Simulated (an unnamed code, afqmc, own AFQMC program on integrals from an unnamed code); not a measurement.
# What PBE and CCSD(T) cost for CH5ClO2STi

CH5ClO2STi has 11 atoms, and is taken here as neutral and with spin multiplicity 1. A run at the CCSD(T)/def2-TZVPP level (311 basis functions) finished in 7.0 s in the unnamed code, on one NVIDIA H100 GPU and 1 thread of an AMD EPYC 7R13 (Zen 3).

Neighbour distances include: Ti–Cl 2.21 Å, Ti–S 2.27 Å, Ti–O 1.75 to 1.76 Å, C–S 1.83 Å. Single points, computed with the unnamed code. Each run used one NVIDIA H100 GPU and 1 thread of an AMD EPYC 7R13 (Zen 3).

| Method | Basis | Energy (hartree) | Correlation energy (hartree) | Wall time | Notes |
| --- | --- | --- | --- | --- | --- |
| PBE | def2-TZVP (242 functions) | −1898.98110 | – | 4.1 s | unrestricted |
| r²SCAN | def2-TZVP (242 functions) | −1899.58920 | – | 5.5 s | unrestricted |
| HF | def2-SVP (134 functions) | −1895.59610 | – | 4.2 s | unrestricted |
| B3LYP | def2-TZVP (242 functions) | −1899.80977 | – | 4.4 s | unrestricted |
| PBE0 | def2-TZVP (242 functions) | −1899.05133 | – | 5.5 s | unrestricted |
| ωB97M-V | def2-TZVP (242 functions) | −1899.57481 | – | 12 s | unrestricted |
| B2PLYP | def2-TZVP (242 functions) | −1899.11111 | – | 5.5 s | 22 frozen orbitals; unrestricted |
| MP2 | def2-QZVPP (554 functions) | −1897.59430 | −1.29124 | 7.0 s | 22 frozen orbitals |
| CCSD(T) | def2-TZVPP (311 functions) | −1897.54471 | −1.28942 | 7.0 s | 22 frozen orbitals |

No ratio to PBE/def2-TZVP is drawn for the higher levels, because of different settings or searches for a lower state.

The geometry is the same as above. Single point, computed with afqmc (an in-house AFQMC program). Settings: def2-SVP (134 functions); 38 correlated electrons; integrals made beforehand. AFQMC/CISD (phaseless, with the CISD trial state; statistical error 1.09 millihartree) result: energy −1896.61104 hartree.

The CCSD(T)/def2-TZVPP run was launched with `dft run in.yaml --threads 1 --pin off --events-out ev --progress --plain --max-ram 15360MiB --backend cuda --devices 0, --max-vram 18GiB`.

Times are wall-clock times, each measured once on a shared host, where other jobs can slow it. Other jobs may have used the GPU too. The unnamed code was a development build of December 2026, and later builds may differ in speed. Unless noted, its times include a search for a lower state from other starts. The results hold for the settings shown, and need not be converged.
